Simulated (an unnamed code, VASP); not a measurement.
# What PBE cost for GaSi23O48

The system is a supercell of composition GaSi23O48.

Cell: 72 atoms, edges of 10.042, 10.042 and 11.019 Å, angles of 90°, 90° and 120°, 13.36 Å³ per atom. Single points with forces, stress, populations and fields on a grid, run with VASP 6.6.1. Settings: a 1×1×1 k mesh; spin-polarised; total moment held.

| Method | Basis | Pressure (GPa) | Largest force (eV/Å) | Net moment (μB) | Wall time | Hardware |
| --- | --- | --- | --- | --- | --- | --- |
| PBE | PAW (Ga_d, O, Si), 520 eV | 0.4 | 0.048 | 1.00 | 21 min | 1 MPI rank, Intel Xeon |
| r²SCAN | PAW (Ga_d, O, Si), 580 eV | −4.8 | 0.322 | 1.00 | 19 min | 1 × NVIDIA H100 + 4 MPI ranks, AMD EPYC 7R13 (Zen 3) |

No ratio is drawn from the two times, since the runs differ in hardware and settings. The time of r²SCAN includes a first step with PBE, which took 9.9 min. A busy host probably lengthened the run of r²SCAN.

Another structure of this composition: 72 atoms, edges of 9.902, 9.902 and 10.886 Å, angles of 90°, 90° and 120°, 12.84 Å³ per atom. Single point with forces, populations and analysis of states, run with the unnamed code. Settings: plane waves to 420 eV with PAW; a 1×1×1 shifted k mesh; spin-polarised; symmetry off; HSE06. Result: gap 0.53 eV, largest force 0.691 eV/Å, net moment 1.00 μB.

The forces show that the atoms are well away from equilibrium.

Each step of the r²SCAN run was launched with `mpirun -np 4 vasp_gam > vasp.out`.

Each time is the wall time of a single run on a host shared with other jobs, which makes it rough. Other jobs may have used the GPU too. The unnamed code was a development build of December 2026. Gaps lie between the cell's highest filled and lowest empty level on the k mesh. The 1×1×1 mesh is coarse, and a denser one would cost more. The results hold for the settings shown, and need not be converged.
